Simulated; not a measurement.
# How long does r²SCAN take for CH4AlInS?

CH4AlInS has 8 atoms, and is taken here as neutral and with spin multiplicity 1. A run at the r²SCAN-D4/def2-SVP level (96 basis functions) needed 3.6 s, on 2 threads of an Arm Neoverse N1.

Neighbour distances include: In–S 2.55 Å, Al–S 2.28 Å, C–S 1.92 Å, Al–C 2.02 Å. Single points, run with an electronic-structure code. Each one ran with 2 threads of an Arm Neoverse N1.
- r²SCAN-D4 (def2-SVP, 96 functions; no search from other starts; core potential): 3.6 s; energy −871.05859 hartree
- HF (STO-3G, 54 functions): 0.85 s; energy −6354.78144 hartree

No ratio is drawn from the two times, since the runs differ in settings.

The r²SCAN-D4/def2-SVP run was launched with `dft run input.yaml --threads 2 --pin off --max-ram 4350MiB --events-out events.jsonl --progress --plain --runs-dir runs`.

Each time is the wall time of a single run on a host shared with other jobs, which makes it rough. The program was a development build of December 2026, and later builds may differ in speed. Unless noted, its times include a search for a lower state from other starts. Results belong to these settings; their convergence is not shown here.
